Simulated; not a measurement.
# What r²SCAN and PBE0 cost for CFOS

CFOS (SMILES O=C=[S+]F) has 4 atoms, and is taken here with a charge of +1 and with spin multiplicity 3, which need not be its ground state. A run at the PBE0/def2-TZVPD level (163 basis functions) needed 18 s, on 1 thread of an AMD EPYC (Zen 3). Every run below took under a minute.

Neighbour distances: S–F 1.61 Å, C–S 1.69 Å, C–O 1.12 Å. Single point, run with an electronic-structure code. Settings: def2-TZVPD (163 functions); unrestricted. PBE0 took 18 s on 1 thread of an AMD EPYC (Zen 3). Result: energy −610.63632 hartree.

Another geometry was used too. Neighbour distances: S–F 1.60 Å, C–S 1.65 Å, C–O 1.13 Å. Single point, run with an electronic-structure code. Settings: def2-SVP (60 functions); unrestricted; no search from other starts. r²SCAN-D4 took 5.4 s on 1 thread of an AMD EPYC (Zen 3). Result: energy −610.45460 hartree.

The PBE0/def2-TZVPD run was launched with `dft run input.yaml --threads 1 --pin off --max-ram 2610MiB --events-out events.jsonl --progress --plain --runs-dir runs`.

Each time is the wall time of a single run on a shared host, where other jobs can slow it. The program was a development build of December 2026, and later builds may differ in speed. Unless noted, its times include a search for a lower state from other starts. The results hold for the settings shown, and need not be converged.
